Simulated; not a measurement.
# Ga2SbAs at 2 levels of theory: results, times and hardware

The system is a crystal of composition Ga2SbAs. A run at the r²SCAN level (16 atoms, 6×6×6 k mesh) needed 4.0 min, on 4 threads of an Intel Xeon at 2.1 GHz (Emerald Rapids). Every run below took under five minutes.

Cell: 16 atoms, space group Ima2, edges of 8.330, 8.332 and 8.332 Å, angles of 60°, 25.56 Å³ per atom. Single points with forces, stress and bands on a path, run with an electronic-structure code. Settings: a 6×6×6 k mesh; no spin polarisation. Each one ran with 4 threads of an Intel Xeon at 2.1 GHz (Emerald Rapids).

| Method | Basis | Gap (eV) | Pressure (GPa) | Largest force (eV/Å) | Wall time | Notes |
| --- | --- | --- | --- | --- | --- | --- |
| PBEsol | PAW, 420 eV | 0.03 | 0.0 | 0.003 | 2.5 min | also fields on a grid |
| r²SCAN | PAW, 500 eV | none | 0.5 | 0.026 | 4.0 min |  |

No ratio is drawn from the two times, since the runs differ in settings.

The r²SCAN run was launched with `dft run input.yaml --threads 4 --pin off --max-ram 10240MiB --backend cpu --events-out ev --progress --plain --runs-dir out`.

Times are wall-clock times, each measured once on a shared host, where other jobs can slow it. The times of the program are those of a development build of December 2026. Gaps are read on the k mesh, which can miss the band edges. Results belong to these settings; their convergence is not shown here.
